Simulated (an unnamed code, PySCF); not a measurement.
Timings for CCl3F3Si: BLYP, CCSD(T) and more

CCl3F3Si (SMILES FC(F)(F)[Si](Cl)(Cl)Cl) has 8 atoms, and is taken here as neutral and with spin multiplicity 1. A run at the CCSD(T)/def2-SVP level (128 basis functions) took 8.5 s in the unnamed code, on 4 threads of an Intel Xeon 6975P-C (Granite Rapids).

Neighbour distances: Si–Cl 2.02 Å, Si–C 1.93 Å, C–F 1.34 Å. Single points, run with the unnamed code. Each run used 4 threads of an Intel Xeon 6975P-C (Granite Rapids).

Method     Basis                       Energy (hartree)  Correlation energy (hartree)  HOMO–LUMO gap (eV)  Dipole (D)  Wall time  Notes
BLYP-D4    def2-TZVPP (292 functions)  −2008.07530       –                             6.80                –           2.0 s
revPBE-D4  def2-TZVPP (292 functions)  −2007.69543       –                             6.80                –           1.8 s
B97M-V     def2-TZVPP (292 functions)  −2007.56235       –                             7.70                –           6.0 s
r²SCAN-D4  def2-TZVPP (292 functions)  −2007.85073       –                             7.52                1.13        4.1 s      also forces
HSE06-D4   def2-TZVPP (292 functions)  −2007.16747       –                             8.49                –           4.5 s
PBE0-D4    def2-TZVPP (292 functions)  −2007.21065       –                             9.28                –           3.7 s
ωB97X-V    def2-TZVPP (292 functions)  −2007.74039       –                             13.97               –           7.0 s
B2PLYP     def2-TZVPP (292 functions)  −2007.40252       –                             –                   –           6.0 s      24 frozen orbitals
MP2        def2-TZVPP (292 functions)  −2005.55168       −1.57087                      –                   –           4.9 s      24 frozen orbitals
RPA@PBE    def2-TZVPP (292 functions)  −2006.30672       −2.43300                      –                   –           4.7 s      24 frozen orbitals
CCSD(T)    def2-SVP (128 functions)    −2004.20818       −1.23159                      –                   –           8.5 s      24 frozen orbitals

At the same numerical settings on the same kind of machine, B2PLYP/def2-TZVPP took about 3.0 times as long as BLYP-D4/def2-TZVPP, MP2/def2-TZVPP about 2.4 times and RPA@PBE/def2-TZVPP about 2.3 times. No ratio to BLYP-D4/def2-TZVPP is drawn for r²SCAN-D4/def2-TZVPP or CCSD(T)/def2-SVP, since the runs differ in settings.

Another geometry was used too. Neighbour distances: Si–Cl 2.03 Å, Si–C 1.93 Å, C–F 1.34 Å. NMR calculations, run with PySCF 2.14.0 (with in-house routines). Settings: pcSseg-1 (164 functions); density fitting. Each run used 1 thread of an Arm Neoverse V1.

Method  Mean C shielding (ppm)  HOMO–LUMO gap (eV)  Notes
KT2     54.5                    6.71
PBE0    56.0                    9.26                also field gradients and fields on a grid

The CCSD(T)/def2-SVP run was launched with:
    dft run in.yaml --threads 4 --pin off --events-out ev --progress --plain --max-ram 11315MiB

Each time is the wall time of a single run on a host shared with other jobs, which makes it rough. The times of the unnamed code are those of a development build of December 2026. Unless noted, its times include a search for a lower state from other starts. Results belong to these settings; their convergence is not shown here.
